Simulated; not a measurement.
# C3H6O2S at 2 levels of theory: results, times and hardware

C3H6O2S (SMILES OCC(=S)CO) has 12 atoms, and is taken here as neutral and with spin multiplicity 1. A run at the r²SCAN-D4/def2-SVP level (118 basis functions) finished in 2.2 s, on 2 threads of an Intel Xeon Platinum 8259CL (Cascade Lake).

Neighbour distances include: C–S 1.62 Å, C–O 1.39 to 1.41 Å, C–C 1.50 to 1.51 Å, O–H 0.96 to 0.97 Å. Single points, run with an electronic-structure code. Each run used 2 threads of an Intel Xeon Platinum 8259CL (Cascade Lake).

| Method | Basis | Energy (hartree) | Wall time | Notes |
| --- | --- | --- | --- | --- |
| r²SCAN-D4 | def2-SVP (118 functions) | −666.03255 | 2.2 s | no search from other starts |
| HF | STO-3G (40 functions) | −656.48901 | 0.34 s |  |

No cost ratio is given, since the runs differ in settings.

The r²SCAN-D4/def2-SVP run was launched with `dft run input.yaml --threads 2 --pin off --max-ram 4350MiB --events-out events.jsonl --progress --plain --runs-dir runs`.

Times are wall-clock times, each measured once on a shared host, where other jobs can slow it. The program was a development build of December 2026, and later builds may differ in speed. Unless noted, its times include a search for a lower state from other starts. Results belong to these settings; their convergence is not shown here.
